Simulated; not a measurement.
What PBE and r²SCAN cost for Ca2H2Br2

The system is a sheet of composition Ca2H2Br2. A run at the r²SCAN level (6 atoms, 6×6×1 k mesh) finished in 2.4 min, on 1 thread of an Arm Neoverse V1. Every run below took under five minutes.

Cell: 6 atoms, edges of 3.830, 3.830 and 34.243 Å, angles of 90°. Single points with forces, stress, bands on a path, DOS, Bader charges, populations and fields on a grid, computed with an electronic-structure code. Settings: a 6×6×1 k mesh; no spin polarisation. Each one ran with 1 thread of an Arm Neoverse V1.

Method  Basis        Gap (eV)  Largest force (eV/Å)  Wall time
PBE     PAW, 420 eV  4.22      0.000                 78 s
r²SCAN  PAW, 500 eV  4.74      0.069                 2.4 min

No cost ratio is given, since the runs differ in settings.

The r²SCAN run was launched with:
    dft run input.yaml --threads 1 --pin off --max-ram 2048MiB --backend cpu --events-out ev --progress --plain --runs-dir out

Each time is the wall time of a single run on a shared host, where other jobs can slow it. The times of the program are those of a development build of December 2026. Gaps are read on the k mesh, which can miss the band edges. Results belong to these settings; their convergence is not shown here.
